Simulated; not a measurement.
How long does CCSD(T) take for NaAlSiH4?

NaAlSiH4 has 7 atoms, and is taken here as neutral and with spin multiplicity 1. A run at the CCSD(T)/def2-TZVPP level (172 basis functions) took 22 s, on 2 threads of an Arm Neoverse V2. Every run below took under a minute.

Neighbour distances include: Al–Si 2.40 Å, Na–Si 3.06 Å, Na–Al 2.91 Å, Si–H 1.57 to 1.65 Å. Single points, computed with an electronic-structure code. Settings: def2-TZVPP (172 functions). Each run used 2 threads of an Arm Neoverse V2.

Method     Energy (hartree)  Correlation energy (hartree)  HOMO–LUMO gap (eV)  Wall time  Notes
PBE-D4     −696.19888        –                             –                   1.9 s
r²SCAN-D4  −696.51805        –                             –                   4.2 s
B3LYP-D4   −696.67358        –                             –                   2.4 s
PBE0-D4    −696.26551        –                             3.63                2.5 s
ωB97M-V    −696.53453        –                             –                   10 s
CCSD(T)    −695.46193        −0.45775                      –                   22 s       11 frozen orbitals

At the same numerical settings on the same kind of machine, r²SCAN-D4 took about 2.2 times as long as PBE-D4, ωB97M-V about 5.3 times and CCSD(T) about 12 times.

The CCSD(T) run was launched with:
    dft run in.yaml --threads 2 --pin off --events-out ev --progress --plain --max-ram 4352MiB

Times are wall-clock times, each measured once on a shared host, where other jobs can slow it. The times of the program are those of a development build of December 2026. Unless noted, its times include a search for a lower state from other starts. The results hold for the settings shown, and need not be converged.
